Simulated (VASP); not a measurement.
# LaFeO3: results and run times by method

The system is a crystal of composition LaFeO3. A run at the r²SCAN+U level (10 atoms, 4×4×4 k mesh) finished in 8.7 min in VASP, with 1 MPI rank on an Intel Xeon Platinum 8559C (Emerald Rapids). Every run below took under ten minutes.

Cell: 5 atoms, space group Pm-3m, edges of 3.890 Å, angles of 90°, 11.77 Å³ per atom. Single points with populations, computed with VASP 6.6.1. Settings: spin-polarised.
- PBE (plane waves to 520 eV with PAW (Fe, La, O); 5×5×5 mesh): 69 s with 1 MPI rank on an Intel Xeon Platinum 8375C (Ice Lake); no gap, pressure −3.1 GPa, net moment 3.02 μB
- PBEsol+U (plane waves to 600 eV with PAW (Fe, La, O); 6×6×6 mesh; U = 6 eV on Fe): 64 s with 1 MPI rank on an AMD EPYC 9R14 (Zen 4); gap 1.35 eV, pressure −1.7 GPa, net moment 5.00 μB

No cost ratio is given, since the runs differ in hardware and settings.

Another cell: 10 atoms, space group Pm-3m, edges of 5.467 Å, angles of 60°, 11.56 Å³ per atom. Single point with populations, computed with VASP 6.6.1. Settings: plane waves to 660 eV with PAW (Fe, La, O); a 4×4×4 k mesh; spin-polarised. r²SCAN+U (U = 1.37 eV on Fe) took 8.7 min with 1 MPI rank on an Intel Xeon Platinum 8559C (Emerald Rapids). Result: gap 2.14 eV, pressure 6.7 GPa.

The time of r²SCAN+U includes a first step with PBE, which took 2.7 min.

Each step of the r²SCAN+U run was launched with `mpirun -np 1 vasp_std > vasp.out`.

Times are wall-clock times, each measured once on a shared host, where other jobs can slow it. Gaps are read on the k mesh, which can miss the band edges. Results belong to these settings; their convergence is not shown here.
